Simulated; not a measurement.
The cost of calculations on Ga3Sb3H12

Ga3Sb3H12 has 18 atoms, and is taken here with a charge of −1 and with spin multiplicity 2. A run at the PBE0-D4/def2-TZVP level (366 basis functions) took 9.5 s, on one NVIDIA H100 GPU and 2 threads of an AMD EPYC 7R13 (Zen 3). Every run below took under a minute.

Neighbour distances: Ga–Sb 2.71 Å, Sb–H 1.72 Å, Ga–H 1.58 Å. Single points, computed with an electronic-structure code. Settings: def2-TZVP (366 functions); unrestricted; no search from other starts; core potential. Each one ran with one NVIDIA H100 GPU and 2 threads of an AMD EPYC 7R13 (Zen 3).

Method   Energy (hartree)  Wall time  Notes
PBE-D4   −6501.68789       6.0 s      started from an earlier run
LC-ωPBE  −6501.91790       11 s       started from an earlier run
PBE0-D4  −6501.85065       9.5 s

No ratio to PBE-D4 is drawn for LC-ωPBE or PBE0-D4, because of different settings or a start from an earlier run. The highest filled level lies above zero in at least one run, where the extra charge is then held only by the finite basis.

The PBE0-D4 run was launched with:
    dft run in.yaml --threads 2 --pin off --events-out ev --progress --plain --max-ram 31744MiB --backend cuda --devices 0, --max-vram 18GiB

Times are wall-clock times, each measured once on a shared host, where other jobs can slow it. Other jobs may have used the GPU too. The program was a development build of December 2026, and later builds may differ in speed. Results belong to these settings; their convergence is not shown here.
